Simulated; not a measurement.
# Timings for BSnSiH3: HF and r²SCAN

BSnSiH3 (SMILES [BH]1[SiH2][Sn]1) has 6 atoms, and is taken here as neutral and with spin multiplicity 3, which need not be its ground state. A run at the r²SCAN-D4/def2-SVP level (73 basis functions) finished in 2.4 s, on 2 threads of an Arm Neoverse V1. Every run below took under ten seconds.

Neighbour distances include: Sn–Si 2.84 Å, B–Sn 2.22 Å, B–Si 1.92 Å, Si–H 1.47 to 1.48 Å. Single points, run with an electronic-structure code. Settings: unrestricted. Hardware for each run: 2 threads of an Arm Neoverse V1.

| Method | Basis | Energy (hartree) | Wall time | Notes |
| --- | --- | --- | --- | --- |
| r²SCAN-D4 | def2-SVP (73 functions) | −530.27262 | 2.4 s | no search from other starts; core potential |
| HF | STO-3G (44 functions) | −6274.86088 | 2.1 s |  |

No cost ratio is given, since the runs differ in settings.

The r²SCAN-D4/def2-SVP run was launched with `dft run input.yaml --threads 2 --pin off --max-ram 4350MiB --events-out events.jsonl --progress --plain --runs-dir runs`.

Each time is the wall time of a single run on a host shared with other jobs, which makes it rough. The program was a development build of December 2026, and later builds may differ in speed. Unless noted, its times include a search for a lower state from other starts. The results hold for the settings shown, and need not be converged.
